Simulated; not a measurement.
# What PBE and HSE06 cost for ScSi11N15

The system is a supercell of composition ScSi11N15 with a charge of +2 per cell. A run at the HSE06 level (27 atoms, 1×1×1 shifted k mesh) needed 12 s, on 8 threads of an Arm Neoverse V2, building on an earlier run.

Cell: 27 atoms, edges of 7.663, 7.663 and 5.852 Å, angles of 90°, 90° and 120°, 11.02 Å³ per atom. Single points with forces, computed with an electronic-structure code. Settings: a 1×1×1 shifted k mesh; no spin polarisation. Each one ran with 8 threads of an Arm Neoverse V2.
- PBE (plane waves to 550 eV with PAW (an earlier set)): 2.6 s; gap 3.55 eV, largest force 0.010 eV/Å
- r²SCAN (plane waves to 500 eV with PAW (an earlier set)): 3.0 s; gap 3.94 eV, largest force 0.306 eV/Å
- HSE06 (plane waves to 420 eV with PAW (an earlier set); started from an earlier run; also populations and analysis of states): 12 s; gap 4.94 eV, largest force 0.311 eV/Å

No ratio to PBE is drawn for r²SCAN or HSE06, since the runs differ in settings.

The HSE06 run was launched with `dft run input.yaml --threads 8 --pin off --max-ram 19783MiB --backend cpu --events-out ev --progress --plain --runs-dir out`.

Times are wall-clock times, each measured once on a host shared with other jobs, which makes it rough. The program was a development build of December 2026, and later builds may differ in speed. Gaps lie between the cell's highest filled and lowest empty level on the k mesh. The 1×1×1 mesh is coarse, and a denser one would cost more. Results belong to these settings; their convergence is not shown here.
